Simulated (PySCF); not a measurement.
# The cost of calculations on C4H3N2

C4H3N2 (SMILES [c]1ccnnc1) has 9 atoms, and is taken here as neutral and with spin multiplicity 2. A run at the B3LYP-D3(BJ)/def2-TZVP level (204 basis functions) took 20 s in PySCF, on 1 thread of an Arm Neoverse V1. Every run below took under a minute.

Neighbour distances: N–N 1.30 Å, C–N 1.33 to 1.34 Å, C–C 1.37 to 1.41 Å, C–H 1.09 Å. Single points, computed with PySCF 2.14.0 (with in-house routines). Settings: def2-TZVP (204 functions); unrestricted; density fitting. Hardware for each run: 1 thread of an Arm Neoverse V1.

| Method | Energy (hartree) | Dipole (D) | Wall time |
| --- | --- | --- | --- |
| LDA | −261.42896 | 2.28 | 20 s |
| PBE-D3(BJ) | −263.39855 | 2.30 | 23 s |
| B3LYP-D3(BJ) | −263.71602 | 2.76 | 20 s |
| HSE06 | −263.41430 | 2.87 | 37 s |
| PBE0-D3(BJ) | −263.39752 | 2.88 | 21 s |

On like hardware and at like settings, PBE0-D3(BJ) took about as long as PBE-D3(BJ).

Times are wall-clock times, each measured once on a shared host, where other jobs can slow it. Results belong to these settings; their convergence is not shown here.
